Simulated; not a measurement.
# C5H5NS3 at 3 levels of theory: results, times and hardware

C5H5NS3 (SMILES CC1SC(=S)SC1C#N) has 14 atoms, and is taken here as neutral and with spin multiplicity 1. A run at the CCSD(T)/def2-SVP level (163 basis functions) finished in 56 s, on 4 threads of an Arm Neoverse V1. Every run below took under a minute.

Neighbour distances: C–S 1.63 to 1.85 Å, C–N 1.16 Å, C–C 1.46 to 1.55 Å, C–H 1.10 Å. Single points, computed with an electronic-structure code. Each run used 4 threads of an Arm Neoverse V1.
- MP2 (def2-TZVPP, 382 functions; 21 frozen orbitals): 19 s; energy −1440.90211 hartree, correlation energy −1.51832 hartree
- CCSD(T) (def2-SVP, 163 functions; 21 frozen orbitals): 56 s; energy −1440.02031 hartree, correlation energy −1.33223 hartree

No ratio is drawn from the two times, since the runs differ in settings.

Another geometry was used too. Neighbour distances: C–S 1.62 to 1.85 Å, C–N 1.14 Å, C–C 1.44 to 1.53 Å, C–H 1.09 to 1.10 Å. Single point, computed with an electronic-structure code. Settings: def2-SVP (163 functions); no search from other starts. r²SCAN-D4 took 2.9 s on 4 threads of an Arm Neoverse V1. Result: energy −1442.07184 hartree.

The CCSD(T)/def2-SVP run was launched with `dft run input.yaml --threads 4 --pin off --max-ram 7830MiB --events-out events.jsonl --progress --plain --runs-dir runs`.

Each time is the wall time of a single run on a host shared with other jobs, which makes it rough. The program was a development build of December 2026, and later builds may differ in speed. Unless noted, its times include a search for a lower state from other starts. The results hold for the settings shown, and need not be converged.
